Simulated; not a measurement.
# C5H8O2: results and run times by method

C5H8O2 (SMILES C=C(C=CO)OC) has 15 atoms, and is taken here as neutral and with spin multiplicity 1. A run at the CCSD(T)/def2-SVP level (138 basis functions) needed 34 s, on 2 threads of an Intel Xeon Platinum 8488C (Sapphire Rapids). Every run below took under a minute.

Neighbour distances: C–O 1.35 to 1.41 Å, C–C 1.35 to 1.46 Å, O–H 0.97 Å, C–H 1.09 to 1.10 Å. Single points, computed with an electronic-structure code. Hardware for each run: 2 threads of an Intel Xeon Platinum 8488C (Sapphire Rapids).

| Method | Basis | Energy (hartree) | Correlation energy (hartree) | Wall time | Notes |
| --- | --- | --- | --- | --- | --- |
| MP2 | def2-TZVPP (329 functions) | −345.09498 | −1.28910 | 19 s | 7 frozen orbitals |
| CCSD(T) | def2-SVP (138 functions) | −344.53969 | −1.13213 | 34 s | 7 frozen orbitals |

No ratio is drawn from the two times, since the runs differ in settings.

Another geometry was used too. Neighbour distances: C–O 1.34 to 1.41 Å, C–C 1.34 to 1.46 Å, O–H 0.97 Å, C–H 1.07 to 1.09 Å. Single point, run with an electronic-structure code. Settings: def2-SVP (138 functions); no search from other starts. r²SCAN-D4 took 2.0 s on 2 threads of an Intel Xeon Platinum 8488C (Sapphire Rapids). Result: energy −345.29767 hartree, HOMO–LUMO gap 4.22 eV.

The CCSD(T)/def2-SVP run was launched with `dft run input.yaml --threads 2 --pin off --max-ram 5220MiB --events-out events.jsonl --progress --plain --runs-dir runs`.

Times are wall-clock times, each measured once on a host shared with other jobs, which makes it rough. The program was a development build of December 2026, and later builds may differ in speed. Unless noted, its times include a search for a lower state from other starts. Results belong to these settings; their convergence is not shown here.
